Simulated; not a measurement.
# CH3MgO: results and run times by method

CH3MgO has 6 atoms, and is taken here with a charge of +1 and with spin multiplicity 1. A run at the B3LYP-D4/def2-TZVPP level (136 basis functions) finished in 1.5 s, on 2 threads of an Arm Neoverse V2. Every run below took under ten seconds.

Neighbour distances: Mg–O 2.00 Å, C–O 1.21 Å, C–H 1.11 Å, H–H 0.76 Å. No bond of normal length joins CHMgO and H2, which come within 2.24 Å. Single points, run with an electronic-structure code. Settings: def2-TZVPP (136 functions). Each one ran with 2 threads of an Arm Neoverse V2.
- PBE-D4: 2.2 s; energy −314.63828 hartree
- r²SCAN-D4: 4.9 s; energy −314.79428 hartree
- B3LYP-D4: 1.5 s; energy −314.91455 hartree
- PBE0-D4: 1.4 s; energy −314.63917 hartree, HOMO–LUMO gap 1.85 eV
- ωB97M-V: 4.6 s; energy −314.80799 hartree

With matching settings and hardware, r²SCAN-D4 took about 2.2 times as long as PBE-D4, and ωB97M-V about 2.1 times.

The B3LYP-D4 run was launched with `dft run in.yaml --threads 2 --pin off --events-out ev --progress --plain --max-ram 4352MiB`.

Times are wall-clock times, each measured once on a host shared with other jobs, which makes it rough. The program was a development build of December 2026, and later builds may differ in speed. Unless noted, its times include a search for a lower state from other starts. Results belong to these settings; their convergence is not shown here.
